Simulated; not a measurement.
Timings for VF2: PBE, RPA@PBE and more

VF2 has 3 atoms, and is taken here with a charge of +1 and with spin multiplicity 3, which need not be its ground state. A run at the RPA@PBE/def2-SVP level (59 basis functions) needed 15 s, on 1 thread of an AMD EPYC 7R13 (Zen 3). Every run below took under a minute.

Neighbour distances: V–F 1.76 Å. Single points, run with an electronic-structure code. Settings: def2-SVP (59 functions); unrestricted. Each run used 1 thread of an AMD EPYC 7R13 (Zen 3).

Method    Energy (hartree)  Correlation energy (hartree)  Wall time  Notes
PBE       −1142.76315       –                             10 s
r²SCAN    −1143.05748       –                             40 s
HF        −1141.26507       –                             3.6 s
B3LYP     −1143.17519       –                             6.5 s
PBE0      −1142.75948       –                             6.5 s
ωB97M-V   −1143.04128       –                             29 s
PBE-QIDH  −1142.44949       –                             10 s       11 frozen orbitals
RPA@PBE   −1141.93222       −0.77146                      15 s       11 frozen orbitals

No ratio to PBE is drawn for the higher levels, because of searches for a lower state. A busy host probably lengthened several of these runs.

The RPA@PBE run was launched with:
    dft run in.yaml --threads 1 --pin off --events-out ev --progress --plain --max-ram 2816MiB --backend cpu

Each time is the wall time of a single run on a shared host, where other jobs can slow it. The times of the program are those of a development build of December 2026. Unless noted, its times include a search for a lower state from other starts. The results hold for the settings shown, and need not be converged.
